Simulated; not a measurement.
# The cost of calculations on HfF4

The system is a periodic cell of composition HfF4. A relaxation of cell and atoms at the r²SCAN level (30 atoms, 4×4×4 k mesh) took 5.3 min, on 8 threads of an Arm Neoverse V2.

Starting cell: 30 atoms, space group C2/c, edges of 7.639, 7.639 and 7.631 Å, angles of 116.8°, 116.8° and 80.3°, 11.82 Å³ per atom. Relaxations of cell and atoms, run with an electronic-structure code. Settings: a 4×4×4 k mesh; no spin polarisation.

| Method | Basis | Relaxed volume (Å³/atom) | Gap (eV) | Wall time | Hardware | Notes |
| --- | --- | --- | --- | --- | --- | --- |
| PBE-D3(BJ) | PAW (an earlier set), 420 eV | 12.33 | 5.49 | 1.9 min | 8 threads, Intel Xeon 6975P-C (Granite Rapids) | also fields on a grid |
| PBEsol | PAW (an earlier set), 420 eV | 12.02 | 5.46 | 1.7 min | 8 threads, Intel Xeon 6975P-C (Granite Rapids) | also fields on a grid |
| r²SCAN | PAW (an earlier set), 500 eV | 12.05 | 6.17 | 5.3 min | 8 threads, Arm Neoverse V2 |  |

No ratio to PBE-D3(BJ) is drawn for r²SCAN, since the runs differ in hardware and settings.

The r²SCAN run was launched with `dft run input.yaml --threads 8 --pin off --max-ram 22528MiB --backend cpu --events-out ev --progress --plain --runs-dir out`.

Times are wall-clock times, each measured once on a host shared with other jobs, which makes it rough. The program was a development build of December 2026, and later builds may differ in speed. Gaps are read on the k mesh, which can miss the band edges. Results belong to these settings; their convergence is not shown here.
